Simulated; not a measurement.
# CoSi at 2 levels of theory: results, times and hardware

The system is a crystal of composition CoSi. A run at the r²SCAN level (8 atoms, 6×10×6 k mesh) took 6.8 min, on 1 thread of an Intel Xeon at 2.5 GHz (Skylake/Cascade Lake).

Cell: 8 atoms, space group Pnma, edges of 5.325, 2.915 and 6.006 Å, angles of 90°, 11.65 Å³ per atom. Single points with forces, stress and populations, run with an electronic-structure code. Settings: a 6×10×6 k mesh; spin-polarised. Each run used 1 thread of an Intel Xeon at 2.5 GHz (Skylake/Cascade Lake).
- PBE (plane waves to 420 eV with PAW; also bands on a path, DOS and Bader charges): 12 min; no gap, pressure 0.0 GPa, largest force 0.005 eV/Å, net moment 0.84 μB
- r²SCAN (plane waves to 500 eV with PAW): 6.8 min; no gap, pressure −4.0 GPa, largest force 0.076 eV/Å, net moment 1.79 μB

No cost ratio is given, since the runs differ in settings.

The r²SCAN run was launched with `dft run input.yaml --threads 1 --pin off --max-ram 2560MiB --backend cpu --events-out ev --progress --plain --runs-dir out`.

Times are wall-clock times, each measured once on a shared host, where other jobs can slow it. The program was a development build of December 2026, and later builds may differ in speed. With spin, its times can include a search for a lower state. Some runs may not have reached the lowest state. The results hold for the settings shown, and need not be converged.
